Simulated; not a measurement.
# Timings for BSiNH4F2: r²SCAN and B3LYP

BSiNH4F2 (SMILES FBN[SiH2]F) has 9 atoms, and is taken here as neutral and with spin multiplicity 1. A geometry optimisation at the B3LYP-D4/def2-SVP level (94 basis functions) took 52 s, on 2 threads of an Arm Neoverse V1. Every run below took under a minute.

Neighbour distances at the start include: Si–F 1.62 Å, Si–N 1.86 Å, B–F 1.45 Å, B–N 1.50 Å. Geometry optimisations, computed with an electronic-structure code.

| Method | Basis | Energy (hartree) | Dipole (D) | Wall time | Hardware | Notes |
| --- | --- | --- | --- | --- | --- | --- |
| r²SCAN-D4 | def2-mTZVP (110 functions) | −571.33063 | 1.60 | 47 s | 2 threads, AMD EPYC 9R14 (Zen 4) |  |
| B3LYP-D4 | def2-SVP (94 functions) | −571.09529 | 1.60 | 52 s | 2 threads, Arm Neoverse V1 | unrestricted |

No cost ratio is given, since the runs differ in hardware and settings.

The B3LYP-D4/def2-SVP run was launched with `dft run input.yaml --threads 2 --pin off --max-ram 3072MiB --backend cpu --events-out ev --progress --plain --runs-dir out`.

Times are wall-clock times, each measured once on a host shared with other jobs, which makes it rough. The times of the program are those of a development build of December 2026. Unless noted, its times include a search for a lower state from other starts. The results hold for the settings shown, and need not be converged.
